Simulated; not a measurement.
# What r²SCAN and CCSD(T) cost for AlGeHTeO

AlGeHTeO (SMILES [Al][O][Ge]#[TeH]) has 5 atoms, and is taken here as neutral and with spin multiplicity 1. A run at the CCSD(T)/def2-SVP level (95 basis functions) finished in 32 s, on 1 thread of an AMD EPYC (Zen 3).

Neighbour distances: Ge–Te 2.60 Å, Ge–O 1.78 Å, Al–O 1.72 Å, Te–H 1.67 Å. Single points, run with an electronic-structure code. Settings: core potential. Each run used 1 thread of an AMD EPYC (Zen 3).
- PBE0 (def2-TZVPD, 205 functions; also forces): 37 s; energy −2662.97013 hartree, HOMO–LUMO gap 4.18 eV, dipole 1.13 D
- MP2 (def2-TZVPP, 185 functions; 19 frozen orbitals): 23 s; energy −2660.85124 hartree, correlation energy −0.98128 hartree
- CCSD(T) (def2-SVP, 95 functions; 19 frozen orbitals): 32 s; energy −2660.00858 hartree, correlation energy −0.59566 hartree

No ratio to PBE0/def2-TZVPD is drawn for MP2/def2-TZVPP or CCSD(T)/def2-SVP, since the runs differ in settings.

Another geometry was used too. Neighbour distances: Ge–Te 2.56 Å, Ge–O 1.82 Å, Al–O 1.67 Å, Te–H 1.65 Å. Single point, computed with an electronic-structure code. Settings: def2-SVP (95 functions); no search from other starts; core potential. r²SCAN-D4 took 7.2 s on 1 thread of an AMD EPYC (Zen 3). Result: energy −2662.99692 hartree, HOMO–LUMO gap 2.65 eV.

The CCSD(T)/def2-SVP run was launched with `dft run input.yaml --threads 1 --pin off --max-ram 2610MiB --events-out events.jsonl --progress --plain --runs-dir runs`.

Times are wall-clock times, each measured once on a host shared with other jobs, which makes it rough. The program was a development build of December 2026, and later builds may differ in speed. Unless noted, its times include a search for a lower state from other starts. Results belong to these settings; their convergence is not shown here.
